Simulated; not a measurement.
# Timings for CH7BFNO: HF and PBE0

CH7BFNO has 12 atoms, and is taken here as neutral and with spin multiplicity 1. A geometry optimisation at the PBE0/def2-SVP level (105 basis functions) needed 59 s, on 2 threads of an Arm Neoverse V2. Every run below took under five minutes.

Neighbour distances at the start include: B–F 1.35 Å, B–N 1.48 Å, B–C 1.56 Å, O–H 0.96 to 0.98 Å. No bond of normal length joins CH5BFN and H2O, which come within 2.26 Å. Geometry optimisation, computed with an electronic-structure code. Settings: def2-SVP (105 functions). PBE0 took 59 s on 2 threads of an Arm Neoverse V2. Result: energy −296.56050 hartree, dipole 2.99 D.

Neighbour distances at the start include: B–F 1.34 Å, B–N 1.40 Å, B–C 1.58 Å, O–H 0.95 to 0.97 Å. No bond of normal length joins CH5BFN and H2O, which come within 2.12 Å. Geometry optimisation, computed with an electronic-structure code. Settings: 6-31G* (89 functions). HF took 88 s on 1 thread of an Arm Neoverse V1. Result: energy −295.48775 hartree, dipole 3.40 D.

The PBE0/def2-SVP run was launched with `dft run input.yaml --threads 2 --pin off --max-ram 3072MiB --backend cpu --events-out ev --progress --plain --runs-dir out`.

Each time is the wall time of a single run on a host shared with other jobs, which makes it rough. The program was a development build of December 2026, and later builds may differ in speed. Unless noted, its times include a search for a lower state from other starts. Results belong to these settings; their convergence is not shown here.
